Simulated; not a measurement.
# What PBE and PBE0 cost for C9H14F6NSb

C9H14F6NSb (SMILES CCCC[n+]1ccccc1.[F][Sb-]([F])([F])([F])([F])[F]) has 31 atoms, and is taken here as neutral and with spin multiplicity 3, which need not be its ground state. A run at the PBE0-D4/def2-TZVP level (630 basis functions) needed 22 s, on one NVIDIA H100 GPU and 2 threads of an AMD EPYC 7R13 (Zen 3). Every run below took under a minute.

Neighbour distances: Sb–F 1.93 to 1.99 Å, C–N 1.36 to 1.49 Å, C–C 1.39 to 1.53 Å, C–H 1.10 to 1.11 Å. No bond of normal length joins C9H14N and SbF6, which come within 1.89 Å. Single points, run with an electronic-structure code. Settings: def2-TZVP (630 functions); unrestricted; no search from other starts; density fitting; core potential. Hardware for each run: one NVIDIA H100 GPU and 2 threads of an AMD EPYC 7R13 (Zen 3).
- PBE-D4 (started from an earlier run): 27 s; energy −1244.81046 hartree
- PBE0-D4: 22 s; energy −1244.84109 hartree

No cost ratio is given, since the runs differ in settings.

The PBE0-D4 run was launched with `dft run in.yaml --threads 2 --pin off --events-out ev --progress --plain --max-ram 32768MiB --backend cuda --devices 0, --max-vram 18GiB`.

Each time is the wall time of a single run on a host shared with other jobs, which makes it rough. Other jobs may have used the GPU too. The program was a development build of December 2026, and later builds may differ in speed. Results belong to these settings; their convergence is not shown here.
